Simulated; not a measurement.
# How long does r²SCAN take for P2S3?

The system is a crystal of composition P2S3. A relaxation of the atoms at the r²SCAN level (20 atoms, 4×3×4 k mesh) finished in 5.3 min, on 4 threads of an Arm Neoverse N1. Every run below took under ten minutes.

Starting cell: 20 atoms, space group P2_1/m, edges of 6.775, 10.801 and 7.056 Å, angles of 90°, 90.9° and 90°, 25.81 Å³ per atom. Relaxations of the atoms, run with an electronic-structure code. Further output: populations and field gradients. Settings: a 4×3×4 k mesh; no spin polarisation. Each one ran with 4 threads of an Arm Neoverse N1.

| Method | Basis | Gap (eV) | Wall time |
| --- | --- | --- | --- |
| PBE | PAW, 420 eV | 2.08 | 2.4 min |
| r²SCAN | PAW, 500 eV | 2.48 | 5.3 min |

No cost ratio is given, since the runs differ in settings.

The r²SCAN run was launched with `dft run input.yaml --threads 4 --pin off --max-ram 8192MiB --backend cpu --events-out ev --progress --plain --runs-dir out`.

Times are wall-clock times, each measured once on a host shared with other jobs, which makes it rough. The times of the program are those of a development build of December 2026. Gaps are read on the k mesh, which can miss the band edges. The results hold for the settings shown, and need not be converged.
